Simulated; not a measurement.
# Si4H7 at 2 levels of theory: results, times and hardware

Si4H7 (SMILES [SiH2+][SiH2][Si][SiH3]) has 11 atoms, and is taken here with a charge of +1 and with spin multiplicity 1. A run at the r²SCAN-D4/def2-SVP level (107 basis functions) took 1.6 s, on 2 threads of an Intel Xeon Platinum 8375C (Ice Lake). Every run below took under ten seconds.

Neighbour distances: Si–Si 2.33 to 2.35 Å, Si–H 1.46 to 1.49 Å. Single points, run with an electronic-structure code. Each run used 2 threads of an Intel Xeon Platinum 8375C (Ice Lake).

| Method | Basis | Energy (hartree) | HOMO–LUMO gap (eV) | Wall time | Notes |
| --- | --- | --- | --- | --- | --- |
| r²SCAN-D4 | def2-SVP (107 functions) | −1161.30470 | 1.13 | 1.6 s | no search from other starts |
| HF | STO-3G (43 functions) | −1146.23355 | – | 0.18 s |  |

No ratio is drawn from the two times, since the runs differ in settings.

The r²SCAN-D4/def2-SVP run was launched with `dft run input.yaml --threads 2 --pin off --max-ram 4350MiB --events-out events.jsonl --progress --plain --runs-dir runs`.

Each time is the wall time of a single run on a shared host, where other jobs can slow it. The program was a development build of December 2026, and later builds may differ in speed. Unless noted, its times include a search for a lower state from other starts. Results belong to these settings; their convergence is not shown here.
